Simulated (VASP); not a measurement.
# How long does r²SCAN take for NaMoTl2F6?

The system is a crystal of composition NaMoTl2F6. A relaxation of cell and atoms at the r²SCAN level (10 atoms, 7×7×7 k mesh) took 99 min in VASP, with 1 MPI rank on an Intel Xeon (Emerald Rapids).

Starting cell: 10 atoms, space group Fm-3m, edges of 6.116 Å, angles of 60°, 16.17 Å³ per atom. Relaxations of cell and atoms, run with VASP 6.6.1.

| Method | Basis | k mesh | Relaxed volume (Å³/atom) | Gap (eV) | Net moment (μB) | Wall time | Hardware | Notes |
| --- | --- | --- | --- | --- | --- | --- | --- | --- |
| PBE+U | PAW (F, Mo_sv, Na_pv, Tl_d), 600 eV | 4×4×4 | 16.97 | 2.84 | 3.00 | 9.6 min | 1 MPI rank, Intel Xeon Platinum 8375C (Ice Lake) | U = 4.38 eV on Mo; spin-polarised; also populations |
| r²SCAN | PAW (F, Mo_sv, Na_pv, Tl_d), 660 eV | 7×7×7 | 15.72 | none | – | 99 min | 1 MPI rank, Intel Xeon (Emerald Rapids) | no spin polarisation |

No cost ratio is given, since the runs differ in hardware and settings. The time of r²SCAN includes a first relaxation with PBE, which took 15 min.

Each step of the r²SCAN run was launched with `mpirun -np 1 vasp_std > vasp.out`.

Times are wall-clock times, each measured once on a host shared with other jobs, which makes it rough. Gaps are read on the k mesh, which can miss the band edges. Results belong to these settings; their convergence is not shown here.
